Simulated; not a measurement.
The cost of calculations on C6H8O

C6H8O (SMILES C=C1CC1=C(C)O) has 15 atoms, and is taken here as neutral and with spin multiplicity 1. A run at the CCSD(T)/def2-SVP level (138 basis functions) needed 41 s, on 2 threads of an Arm Neoverse V2. Every run below took under a minute.

Neighbour distances: C–O 1.36 Å, C–C 1.34 to 1.50 Å, O–H 0.97 Å, C–H 1.09 to 1.10 Å. Single points, run with an electronic-structure code. Hardware for each run: 2 threads of an Arm Neoverse V2.

Method   Basis                       Energy (hartree)  Correlation energy (hartree)  Wall time  Notes
MP2      def2-TZVPP (329 functions)  −307.95191        −1.21077                      14 s       7 frozen orbitals
CCSD(T)  def2-SVP (138 functions)    −307.47997        −1.08284                      41 s       7 frozen orbitals

No cost ratio is given, since the runs differ in settings.

Another geometry was used too. Neighbour distances: C–O 1.37 Å, C–C 1.31 to 1.50 Å, O–H 0.96 Å, C–H 1.08 to 1.09 Å. Single point, computed with an electronic-structure code. Settings: def2-SVP (138 functions); no search from other starts. r²SCAN-D4 took 2.4 s on 2 threads of an Arm Neoverse V2. Result: energy −308.17675 hartree, HOMO–LUMO gap 3.97 eV.

The CCSD(T)/def2-SVP run was launched with:
    dft run input.yaml --threads 2 --pin off --max-ram 5220MiB --events-out events.jsonl --progress --plain --runs-dir runs

Times are wall-clock times, each measured once on a host shared with other jobs, which makes it rough. The times of the program are those of a development build of December 2026. Unless noted, its times include a search for a lower state from other starts. Results belong to these settings; their convergence is not shown here.
